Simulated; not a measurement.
# What HF and r²SCAN cost for C7H7N

C7H7N (SMILES C=CC(=C)C(=C)C#N) has 15 atoms, and is taken here as neutral and with spin multiplicity 1. A run at the r²SCAN-D4/def2-SVP level (147 basis functions) needed 4.2 s, on 2 threads of an Arm Neoverse V1. Every run below took under ten seconds.

Neighbour distances: C–N 1.15 Å, C–C 1.33 to 1.48 Å, C–H 1.08 Å. Single points, run with an electronic-structure code. Each run used 2 threads of an Arm Neoverse V1.
- r²SCAN-D4 (def2-SVP, 147 functions; no search from other starts): 4.2 s; energy −325.18354 hartree, HOMO–LUMO gap 3.75 eV
- HF (STO-3G, 47 functions): 0.32 s; energy −319.50333 hartree

No cost ratio is given, since the runs differ in settings.

The r²SCAN-D4/def2-SVP run was launched with `dft run input.yaml --threads 2 --pin off --max-ram 5220MiB --events-out events.jsonl --progress --plain --runs-dir runs`.

Each time is the wall time of a single run on a host shared with other jobs, which makes it rough. The program was a development build of December 2026, and later builds may differ in speed. Unless noted, its times include a search for a lower state from other starts. Results belong to these settings; their convergence is not shown here.
